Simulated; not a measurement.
# C2H4BN: results and run times by method

C2H4BN has 8 atoms, and is taken here as neutral and with spin multiplicity 1. A run at the CCSD(T)/def2-TZVPP level (180 basis functions) took 32 s, on 2 threads of an Arm Neoverse V1. Every run below took under a minute.

Neighbour distances include: C–N 1.15 Å, C–C 1.45 Å, B–C 1.57 Å, C–H 1.10 Å. Single points, run with an electronic-structure code. Settings: def2-TZVPP (180 functions). Hardware for each run: 2 threads of an Arm Neoverse V1.
- PBE-D4: 1.4 s; energy −158.02330 hartree
- r²SCAN-D4: 2.9 s; energy −158.13704 hartree
- B3LYP-D4: 2.0 s; energy −158.25519 hartree
- PBE0-D4: 2.0 s; energy −158.03868 hartree, HOMO–LUMO gap 7.00 eV
- ωB97M-V: 6.5 s; energy −158.17052 hartree
- CCSD(T) (4 frozen orbitals): 32 s; energy −157.89075 hartree, correlation energy −0.65806 hartree

On like hardware and at like settings, r²SCAN-D4 took about 2.0 times as long as PBE-D4, ωB97M-V about 4.5 times and CCSD(T) about 22 times.

The CCSD(T) run was launched with `dft run in.yaml --threads 2 --pin off --events-out ev --progress --plain --max-ram 4352MiB`.

Each time is the wall time of a single run on a host shared with other jobs, which makes it rough. The program was a development build of December 2026, and later builds may differ in speed. Unless noted, its times include a search for a lower state from other starts. The results hold for the settings shown, and need not be converged.
